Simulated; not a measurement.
# What PBE and CCSD cost for Si3H

Si3H has 4 atoms, and is taken here as neutral and with spin multiplicity 4, which need not be its ground state. A run at the CCSD/6-31G level (41 basis functions) took 2.1 s, on 1 thread of an AMD EPYC. Every run below took under five minutes.

Neighbour distances: Si–Si 2.28 Å, Si–H 1.55 Å. Single points, computed with an electronic-structure code. Each run used 1 thread of an AMD EPYC.

| Method | Basis | Energy (hartree) | Correlation energy (hartree) | Wall time | Notes |
| --- | --- | --- | --- | --- | --- |
| PBE | cc-pVDZ (59 functions) | −868.45843 | – | 16 s | unrestricted |
| r²SCAN | cc-pVDZ (59 functions) | −868.81195 | – | 35 s | unrestricted |
| HF | cc-pVDZ (59 functions) | −867.19725 | – | 32 s | unrestricted |
| HSE06 | cc-pVDZ (59 functions) | −868.50886 | – | 16 s | unrestricted |
| PBE0 | cc-pVDZ (59 functions) | −868.52643 | – | 6.5 s | unrestricted |
| ωB97M-V | cc-pVDZ (59 functions) | −868.81453 | – | 59 s | unrestricted |
| B2PLYP | cc-pVDZ (59 functions) | −868.50381 | – | 12 s | 15 frozen orbitals; unrestricted |
| RPA@PBE | cc-pVDZ (59 functions) | −867.61882 | −0.45789 | 27 s | 15 frozen orbitals; unrestricted |
| CCSD | 6-31G (41 functions) | −867.22236 | −0.16550 | 2.1 s | 15 frozen orbitals; restricted open-shell; no search from other starts |

No ratio to PBE/cc-pVDZ is drawn for the higher levels, because of different settings or searches for a lower state. The T1 diagnostic reaches 0.084, so coupled cluster is less dependable here than usual.

Another geometry was used too. Neighbour distances: Si–Si 2.27 to 2.29 Å, Si–H 1.47 Å. The geometry need not be a minimum. Single points, computed with an electronic-structure code. Settings: cc-pVDZ (59 functions). Each one ran with 1 thread of an AMD EPYC.

| Method | Energy (hartree) | Correlation energy (hartree) | Wall time | Notes |
| --- | --- | --- | --- | --- |
| PBE | −868.45567 | – | 8.5 s | unrestricted |
| MP2 | −869.03893 | −0.22307 | 69 s | 15 frozen orbitals; restricted open-shell; scalar-relativistic; also forces |

No ratio is drawn from the two times, since the runs differ in settings.

The CCSD/6-31G run was launched with `dft run in.yaml --threads 1 --pin off --events-out ev --progress --plain --max-ram 2393MiB`.

Each time is the wall time of a single run on a host shared with other jobs, which makes it rough. The times of the program are those of a development build of December 2026. Unless noted, its times include a search for a lower state from other starts. Results belong to these settings; their convergence is not shown here.
